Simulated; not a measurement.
# The cost of calculations on B27As26

The system is a supercell of composition B27As26 with a charge of −1 per cell. A run at the HSE06 level (53 atoms, 1×1×1 shifted k mesh) took 64 s, on one NVIDIA H100 GPU and 2 threads of an AMD EPYC 7R13 (Zen 3), building on an earlier run. Every run below took under five minutes.

Cell: 53 atoms, edges of 10.202 Å, angles of 60°, 14.17 Å³ per atom. Single points with forces, run with an electronic-structure code. Settings: no spin polarisation. Each run used one NVIDIA H100 GPU and 2 threads of an AMD EPYC 7R13 (Zen 3).

| Method | Basis | k mesh | Gap (eV) | Largest force (eV/Å) | Wall time | Notes |
| --- | --- | --- | --- | --- | --- | --- |
| PBE | PAW (an earlier set), 420 eV | 2×2×2 shifted | 0.22 | 0.004 | 8.4 s | started from an earlier run; also populations and analysis of states |
| r²SCAN | PAW (an earlier set), 500 eV | 2×2×2 shifted | 0.24 | 0.101 | 4.0 s |  |
| HSE06 | PAW (an earlier set), 420 eV | 1×1×1 shifted | – | 0.762 | 64 s | started from an earlier run; also populations and analysis of states |

No ratio to PBE is drawn for r²SCAN or HSE06, since the runs differ in settings. At one k point in this cell, the results of HSE06 may be off.

Each time is the wall time of a single run on a host shared with other jobs, which makes it rough. Other jobs may have used the GPU too. The times of the program are those of a development build of December 2026. Gaps lie between the cell's highest filled and lowest empty level on the k mesh. The 1×1×1 mesh is coarse, and a denser one would cost more. The results hold for the settings shown, and need not be converged.
